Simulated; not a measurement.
# K2F2 at 11 levels of theory: results, times and hardware

K2F2 has 4 atoms, and is taken here with a charge of +1 and with spin multiplicity 4, which need not be its ground state. A run at the CCSD(T)/def2-TZVPP level (128 basis functions) needed 41 s, on 2 threads of an Arm Neoverse V1, building on an earlier run. Every run below took under a minute.

Neighbour distances: K–K 5.04 Å. No bond of normal length joins K2, F and F, which come within 2.18 Å. Single points, computed with an electronic-structure code. Settings: unrestricted; no search from other starts; started from an earlier run. Each one ran with 2 threads of an Arm Neoverse V1.

| Method | Basis | Energy (hartree) | Correlation energy (hartree) | Wall time | Notes |
| --- | --- | --- | --- | --- | --- |
| BLYP-D4 | def2-TZVP (128 functions) | −1399.24193 | – | 9.5 s |  |
| PBE-D4 | def2-TZVP (128 functions) | −1398.62008 | – | 8.0 s |  |
| r²SCAN-D4 | def2-TZVP (128 functions) | −1399.07992 | – | 23 s |  |
| HF | def2-TZVP (128 functions) | −1397.00497 | – | 4.6 s |  |
| B3LYP-D4 | def2-TZVP (128 functions) | −1399.27475 | – | 12 s |  |
| HSE06-D4 | def2-TZVP (128 functions) | −1398.68826 | – | 11 s |  |
| r²SCAN0-D4 | def2-TZVP (128 functions) | −1399.06540 | – | 26 s |  |
| B2PLYP | def2-TZVP (128 functions) | −1398.82781 | – | 20 s | 12 frozen orbitals |
| MP2 | def2-TZVP (128 functions) | −1397.71299 | −0.70799 | 3.1 s | 12 frozen orbitals |
| RPA@PBE | def2-TZVP (128 functions) | −1398.14342 | −1.36411 | 9.5 s | 12 frozen orbitals |
| CCSD(T) | def2-TZVPP (128 functions) | −1397.77190 | −0.76690 | 41 s | 12 frozen orbitals |

No ratio to PBE-D4/def2-TZVP is drawn for the higher levels, because of different settings or a start from an earlier run.

The CCSD(T)/def2-TZVPP run was launched with `dft run in.yaml --threads 2 --pin off --events-out ev --progress --plain --max-ram 4352MiB`.

Each time is the wall time of a single run on a host shared with other jobs, which makes it rough. The program was a development build of December 2026, and later builds may differ in speed. The results hold for the settings shown, and need not be converged.
